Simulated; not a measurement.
# How long does CCSD(T) take for C4H4ClN?

C4H4ClN (SMILES CC(Cl)=CC#N) has 10 atoms, and is taken here as neutral and with spin multiplicity 1. A run at the CCSD(T)/def2-SVP level (108 basis functions) needed 11 s, on 2 threads of an Intel Xeon. Every run below took under a minute.

Neighbour distances: C–Cl 1.73 Å, C–N 1.16 Å, C–C 1.35 to 1.49 Å, C–H 1.09 to 1.10 Å. Single points, run with an electronic-structure code. Each one ran with 2 threads of an Intel Xeon.
- MP2 (def2-TZVPP, 253 functions; 10 frozen orbitals): 8.7 s; energy −668.82848 hartree, correlation energy −1.01558 hartree
- CCSD(T) (def2-SVP, 108 functions; 10 frozen orbitals): 11 s; energy −668.30894 hartree, correlation energy −0.89171 hartree

No ratio is drawn from the two times, since the runs differ in settings.

Another geometry was used too. Neighbour distances: C–Cl 1.73 Å, C–N 1.15 Å, C–C 1.34 to 1.49 Å, C–H 1.08 to 1.09 Å. Single point, run with an electronic-structure code. Settings: def2-SVP (108 functions); no search from other starts. r²SCAN-D4 took 2.1 s on 2 threads of an Intel Xeon. Result: energy −669.29679 hartree.

The CCSD(T)/def2-SVP run was launched with `dft run input.yaml --threads 2 --pin off --max-ram 4350MiB --events-out events.jsonl --progress --plain --runs-dir runs`.

Each time is the wall time of a single run on a shared host, where other jobs can slow it. The times of the program are those of a development build of December 2026. Unless noted, its times include a search for a lower state from other starts. The results hold for the settings shown, and need not be converged.
